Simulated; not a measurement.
How long does CCSD(T) take for CH4FNSiSn?

CH4FNSiSn (SMILES F[SiH]1C=[N][SnH2]1) has 9 atoms, and is taken here as neutral and with spin multiplicity 1. A run at the CCSD(T)/def2-TZVPP level (241 basis functions) took 1.8 min, on 4 threads of an Intel Xeon Platinum 8488C (Sapphire Rapids). Every run below took under five minutes.

Neighbour distances include: Sn–Si 2.56 Å, Sn–N 2.13 Å, Si–F 1.60 Å, Si–C 1.90 Å. Single points, run with an electronic-structure code. Settings: core potential. Each run used 4 threads of an Intel Xeon Platinum 8488C (Sapphire Rapids).

Method     Basis                       Energy (hartree)  Correlation energy (hartree)  HOMO–LUMO gap (eV)  Dipole (D)  Wall time  Notes
LDA        def2-TZVPP (241 functions)  −696.05764        –                             2.82                –           0.95 s
BLYP-D4    def2-TZVPP (241 functions)  −698.92376        –                             2.97                –           1.4 s
B97M-V     def2-TZVPP (241 functions)  −698.88501        –                             3.49                –           5.5 s
r²SCAN-D4  def2-TZVPP (241 functions)  −698.96099        –                             3.31                1.22        3.0 s      also forces
HSE06-D4   def2-TZVPP (241 functions)  −698.66443        –                             4.42                –           2.3 s
PBE0-D4    def2-TZVPP (241 functions)  −698.68190        –                             5.20                –           2.2 s
ωB97X-V    def2-TZVPP (241 functions)  −698.87027        –                             9.64                –           4.9 s
PBE-QIDH   def2-TZVPP (241 functions)  −698.36524        –                             –                   –           4.4 s      12 frozen orbitals
MP2        def2-QZVPP (443 functions)  −697.79926        −1.31548                      –                   –           15 s       12 frozen orbitals
RPA@PBE    def2-TZVPP (241 functions)  −698.00324        −1.61677                      –                   –           4.1 s      12 frozen orbitals
CCSD(T)    def2-TZVPP (241 functions)  −697.57091        −1.10702                      –                   –           1.8 min    12 frozen orbitals

With matching settings and hardware, PBE-QIDH/def2-TZVPP took about 3.0 times as long as BLYP-D4/def2-TZVPP, RPA@PBE/def2-TZVPP about 2.8 times and CCSD(T)/def2-TZVPP about 76 times. No ratio to BLYP-D4/def2-TZVPP is drawn for r²SCAN-D4/def2-TZVPP or MP2/def2-QZVPP, since the runs differ in settings.

The CCSD(T)/def2-TZVPP run was launched with:
    dft run in.yaml --threads 4 --pin off --events-out ev --progress --plain --max-ram 10444MiB

Each time is the wall time of a single run on a shared host, where other jobs can slow it. The times of the program are those of a development build of December 2026. Unless noted, its times include a search for a lower state from other starts. Results belong to these settings; their convergence is not shown here.
